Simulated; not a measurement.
# GaBSnSiH4 at 2 levels of theory: results, times and hardware

GaBSnSiH4 has 8 atoms, and is taken here as neutral and with spin multiplicity 1. A run at the r²SCAN-D4/def2-SVP level (110 basis functions) needed 1.4 s, on 2 threads of an Intel Xeon 6975P-C (Granite Rapids). Every run below took under ten seconds.

Neighbour distances: Sn–Si 2.96 Å, B–Sn 2.49 Å, B–Si 1.94 Å, B–H 1.19 Å. No bond of normal length joins BSnSiH2, Ga, H and H, which come within 2.36 Å. Single points, computed with an electronic-structure code. Each run used 2 threads of an Intel Xeon 6975P-C (Granite Rapids).
- r²SCAN-D4 (def2-SVP, 110 functions; no search from other starts; core potential): 1.4 s; energy −2455.46072 hartree, HOMO–LUMO gap 1.95 eV
- HF (STO-3G, 63 functions): 2.1 s; energy −8176.14336 hartree

No cost ratio is given, since the runs differ in settings.

The r²SCAN-D4/def2-SVP run was launched with `dft run input.yaml --threads 2 --pin off --max-ram 4350MiB --events-out events.jsonl --progress --plain --runs-dir runs`.

Each time is the wall time of a single run on a shared host, where other jobs can slow it. The times of the program are those of a development build of December 2026. Unless noted, its times include a search for a lower state from other starts. Results belong to these settings; their convergence is not shown here.
